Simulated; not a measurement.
# CH5BeNS: results and run times by method

CH5BeNS (SMILES [BeH][NH]SC) has 9 atoms, and is taken here as neutral and with spin multiplicity 1. A run at the r²SCAN-D4/def2-SVP level (80 basis functions) took 1.3 s, on 2 threads of an AMD EPYC 7R43 (Zen 3).

Neighbour distances include: N–S 1.72 Å, C–S 1.79 Å, Be–N 1.51 Å, N–H 1.01 Å. Single points, run with an electronic-structure code. Each one ran with 2 threads of an AMD EPYC 7R43 (Zen 3).
- r²SCAN-D4 (def2-SVP, 80 functions; no search from other starts): 1.3 s; energy −508.48201 hartree
- HF (STO-3G, 29 functions): 0.26 s; energy −501.68108 hartree

No cost ratio is given, since the runs differ in settings.

The r²SCAN-D4/def2-SVP run was launched with `dft run input.yaml --threads 2 --pin off --max-ram 4350MiB --events-out events.jsonl --progress --plain --runs-dir runs`.

Times are wall-clock times, each measured once on a shared host, where other jobs can slow it. The program was a development build of December 2026, and later builds may differ in speed. Unless noted, its times include a search for a lower state from other starts. Results belong to these settings; their convergence is not shown here.
